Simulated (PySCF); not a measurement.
# What BP86 and ωB97X cost for C2H3Cl3

C2H3Cl3 has 8 atoms, and is taken here as neutral and with spin multiplicity 1. A run at the ωB97X-D3(BJ)/ma-def2-TZVP level (211 basis functions) finished in 9.7 s in PySCF, on 1 thread of an Arm Neoverse V2.

Neighbour distances: Cl–Cl 2.54 Å, C–Cl 1.71 to 1.84 Å, C–C 1.49 Å, C–H 1.10 Å. Single points, run with PySCF 2.14.0 (with in-house routines). Settings: density fitting. Each one ran with 1 thread of an Arm Neoverse V2.

| Method | Basis | Energy (hartree) | HOMO–LUMO gap (eV) | Dipole (D) | Wall time |
| --- | --- | --- | --- | --- | --- |
| BP86-D3(BJ) | def2-SV(P) (88 functions) | −1458.22774 | 4.58 | 2.21 | 3.7 s |
| ωB97X-D3(BJ) | ma-def2-TZVP (211 functions) | −1458.71784 | 11.19 | 2.29 | 9.7 s |

No ratio is drawn from the two times, since the runs differ in settings.

Times are wall-clock times, each measured once on a host shared with other jobs, which makes it rough. The results hold for the settings shown, and need not be converged.
